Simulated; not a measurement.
# What HF and r²SCAN cost for C5H10S2

C5H10S2 (SMILES CSC1CC(C)S1) has 17 atoms, and is taken here as neutral and with spin multiplicity 1. A run at the r²SCAN-D4/def2-SVP level (156 basis functions) took 2.1 s, on 4 threads of an Arm Neoverse V2. Every run below took under ten seconds.

Neighbour distances: C–S 1.81 to 1.84 Å, C–C 1.51 to 1.53 Å, C–H 1.08 to 1.09 Å. Single points, computed with an electronic-structure code. Each run used 4 threads of an Arm Neoverse V2.

| Method | Basis | Energy (hartree) | Wall time | Notes |
| --- | --- | --- | --- | --- |
| r²SCAN-D4 | def2-SVP (156 functions) | −992.34783 | 2.1 s | no search from other starts |
| HF | STO-3G (53 functions) | −979.21753 | 0.20 s |  |

No cost ratio is given, since the runs differ in settings.

The r²SCAN-D4/def2-SVP run was launched with `dft run input.yaml --threads 4 --pin off --max-ram 7830MiB --events-out events.jsonl --progress --plain --runs-dir runs`.

Each time is the wall time of a single run on a shared host, where other jobs can slow it. The program was a development build of December 2026, and later builds may differ in speed. Unless noted, its times include a search for a lower state from other starts. The results hold for the settings shown, and need not be converged.
